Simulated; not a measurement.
# Ta2NbRu: results and run times by method

The system is a crystal of composition Ta2NbRu. A relaxation of cell and atoms at the r²SCAN level (4 atoms, 12×12×12 k mesh) needed 74 s, on 1 thread of an Arm Neoverse V2. Every run below took under five minutes.

Starting cell: 4 atoms, space group Fm-3m, edges of 4.553 Å, angles of 60°, 16.68 Å³ per atom. Relaxations of cell and atoms, computed with an electronic-structure code. Settings: a 12×12×12 k mesh; no spin polarisation.
- PBE (plane waves to 420 eV with PAW): 49 s on 1 thread of an Intel Xeon Platinum 8259CL (Cascade Lake); relaxed volume 16.81 Å³/atom, no gap
- r²SCAN (plane waves to 500 eV with PAW): 74 s on 1 thread of an Arm Neoverse V2; relaxed volume 16.57 Å³/atom, no gap

No ratio is drawn from the two times, since the runs differ in hardware and settings.

The r²SCAN run was launched with `dft run input.yaml --threads 1 --pin off --max-ram 2560MiB --backend cpu --events-out ev --progress --plain --runs-dir out`.

Times are wall-clock times, each measured once on a host shared with other jobs, which makes it rough. The times of the program are those of a development build of December 2026. Results belong to these settings; their convergence is not shown here.
